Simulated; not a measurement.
AlGeH2 at 13 levels of theory: results, times and hardware

AlGeH2 has 4 atoms, and is taken here as neutral and with spin multiplicity 6, which need not be its ground state. A run at the CCSDT(Q)/cc-pVDZ level (55 basis functions) needed 32 s, on 1 thread of an Arm Neoverse V1. Every run below took under a minute.

Neighbour distances: Al–Ge 2.59 Å, Ge–H 1.72 Å, Al–H 1.62 to 1.82 Å. Single points, computed with an electronic-structure code. Settings: cc-pVDZ (55 functions). Hardware for each run: 1 thread of an Arm Neoverse V1.

Method          Energy (hartree)  Correlation energy (hartree)  Wall time  Notes
LDA             −2316.06091       –                             3.4 s      unrestricted
PBE             −2319.85322       –                             7.0 s      unrestricted
B97M-V          −2319.84508       –                             25 s       unrestricted
r²SCAN          −2320.27340       –                             15 s       unrestricted
HF              −2318.17865       –                             2.3 s      unrestricted
B3LYP           −2320.36205       –                             6.0 s      unrestricted
PBE0            −2319.93014       –                             3.9 s      unrestricted
ωB97M-V         −2320.14837       –                             17 s       unrestricted
B2PLYP          −2319.75259       –                             3.9 s      19 frozen orbitals; unrestricted
RPA@PBE         −2318.38484       −0.25596                      12 s       19 frozen orbitals; unrestricted
SC-NEVPT2(9,8)  −2318.26955       –                             6.5 s      frozen core; restricted open-shell
CCSD(T)         −2318.30733       −0.12868                      14 s       19 frozen orbitals; unrestricted
CCSDT(Q)        −2318.30887       −0.13022                      32 s       19 frozen orbitals; unrestricted

No ratio to PBE is drawn for the higher levels, because of different settings or searches for a lower state. CCSDT(Q) lies 1.54 millihartree below CCSD(T).

The CCSDT(Q) run was launched with:
    dft run in.yaml --threads 1 --pin off --events-out ev --progress --plain --max-ram 2393MiB

Times are wall-clock times, each measured once on a shared host, where other jobs can slow it. The program was a development build of December 2026, and later builds may differ in speed. Unless noted, its times include a search for a lower state from other starts. The results hold for the settings shown, and need not be converged.
